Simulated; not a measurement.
# The cost of calculations on W2Si2

W2Si2 has 4 atoms, and is taken here as neutral and with spin multiplicity 3, which need not be its ground state. A run at the RPA@PBE/def2-TZVP level (154 basis functions) took 8.0 s, on 4 threads of an Arm Neoverse V1, building on an earlier run.

Neighbour distances: W–W 2.25 Å, W–Si 2.34 to 2.59 Å, Si–Si 2.54 Å. Single points, computed with an electronic-structure code. Settings: def2-TZVP (154 functions); unrestricted; no search from other starts; core potential; started from an earlier run. Each one ran with 4 threads of an Arm Neoverse V1.

| Method | Energy (hartree) | Correlation energy (hartree) | Wall time | Notes |
| --- | --- | --- | --- | --- |
| PBE-D4 | −712.90918 | – | 4.4 s |  |
| r²SCAN-D4 | −713.10220 | – | 12 s |  |
| HF | −710.48538 | – | 7.0 s |  |
| HSE06-D4 | −712.81125 | – | 6.5 s |  |
| PBE0-D4 | −712.82243 | – | 6.5 s |  |
| ωB97M-V | −712.82211 | – | 67 s |  |
| PBE-QIDH | −712.39052 | – | 15 s | 10 frozen orbitals |
| MP2 | −711.45788 | −0.97249 | 4.0 s | 10 frozen orbitals |
| RPA@PBE | −711.81747 | −1.43740 | 8.0 s | 10 frozen orbitals |

No ratio to PBE-D4 is drawn for the higher levels, because of a start from an earlier run. ⟨S²⟩ of the unrestricted determinant reaches 3.94, against 2.00 for a pure spin state.

The RPA@PBE run was launched with `dft run in.yaml --threads 4 --pin off --events-out ev --progress --plain --max-ram 3916MiB`.

Times are wall-clock times, each measured once on a shared host, where other jobs can slow it. The program was a development build of December 2026, and later builds may differ in speed. The results hold for the settings shown, and need not be converged.
